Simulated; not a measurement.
# WSi11O24 at 2 levels of theory: results, times and hardware

The system is a supercell of composition WSi11O24. A run at the HSE06 level (36 atoms, 1×1×1 shifted k mesh) finished in 8.0 s, on one NVIDIA H100 GPU and 4 threads of an AMD EPYC 7R13 (Zen 3). Every run below took under a minute.

Cell: 36 atoms, edges of 9.902, 9.902 and 5.443 Å, angles of 90°, 90° and 120°, 12.84 Å³ per atom. Single points with forces, populations and analysis of states, run with an electronic-structure code. Settings: a 1×1×1 shifted k mesh; no spin polarisation; symmetry off.
- r²SCAN (plane waves to 500 eV with PAW): 14 s on 4 threads of an AMD EPYC 7R13 (Zen 3); gap 1.74 eV, largest force 0.466 eV/Å
- HSE06 (plane waves to 420 eV with PAW): 8.0 s on one NVIDIA H100 GPU and 4 threads of an AMD EPYC 7R13 (Zen 3); gap 2.84 eV, largest force 0.565 eV/Å

No ratio is drawn from the two times, since the runs differ in hardware and settings.

The HSE06 run was launched with `dft run in.yaml --threads 4 --pin off --max-ram 42750MiB --runs-dir r --events-out ev --progress --plain --backend cuda --devices 0, --max-vram 37GiB`.

Times are wall-clock times, each measured once on a host shared with other jobs, which makes it rough. Other jobs may have used the GPU too. The times of the program are those of a development build of December 2026. Gaps lie between the cell's highest filled and lowest empty level on the k mesh. The 1×1×1 mesh is coarse, and a denser one would cost more. Results belong to these settings; their convergence is not shown here.
